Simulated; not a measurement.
CuSnF6: results and run times by method

The system is a periodic cell of composition CuSnF6. A run at the r²SCAN+U level (8 atoms, 5×5×4 k mesh) needed 22 s, on 8 threads of an Arm Neoverse V2.

Cell: 8 atoms, space group P-1, edges of 5.105, 5.169 and 5.435 Å, angles of 62.5°, 89.8° and 61.6°, 13.44 Å³ per atom. Single points with forces, stress and populations, run with an electronic-structure code. Settings: a 5×5×4 k mesh; spin-polarised.

Method    Basis        Gap (eV)  Pressure (GPa)  Largest force (eV/Å)  Net moment (μB)  Wall time  Hardware                    Notes
LDA+U     PAW, 420 eV  1.64      −2.3            0.619                 1.00             21 s       4 threads, Arm Neoverse V1  U = 4 eV on Cu
PBE+U     PAW, 420 eV  2.07      6.9             0.709                 1.00             23 s       4 threads, Arm Neoverse V1  U = 4 eV on Cu
r²SCAN+U  PAW, 500 eV  1.44      1.3             0.483                 1.00             22 s       8 threads, Arm Neoverse V2  U = 1 eV on Cu

No ratio to PBE+U is drawn for r²SCAN+U, since the runs differ in hardware and settings.

Starting cell: 8 atoms, space group P-1, edges of 5.467, 5.072 and 5.229 Å, angles of 120.2°, 92.5° and 116.3°, 13.18 Å³ per atom. Relaxation of cell and atoms, run with an electronic-structure code. Further output: DOS, populations and fields on a grid. Settings: plane waves to 500 eV with PAW; a 4×5×4 shifted k mesh; spin-polarised; started from an earlier run. r²SCAN+U (U = 4.91 eV on Cu) took 25 min on 2 threads of an Arm Neoverse N1. Result: relaxed volume 13.05 Å³/atom, gap 3.75 eV, net moment 1.00 μB.

The r²SCAN+U (single point) run was launched with:
    dft run input.yaml --threads 8 --pin off --max-ram 12288MiB --backend cpu --events-out ev --progress --plain --runs-dir out

Each time is the wall time of a single run on a shared host, where other jobs can slow it. The times of the program are those of a development build of December 2026. Gaps are read on the k mesh, which can miss the band edges. The results hold for the settings shown, and need not be converged.
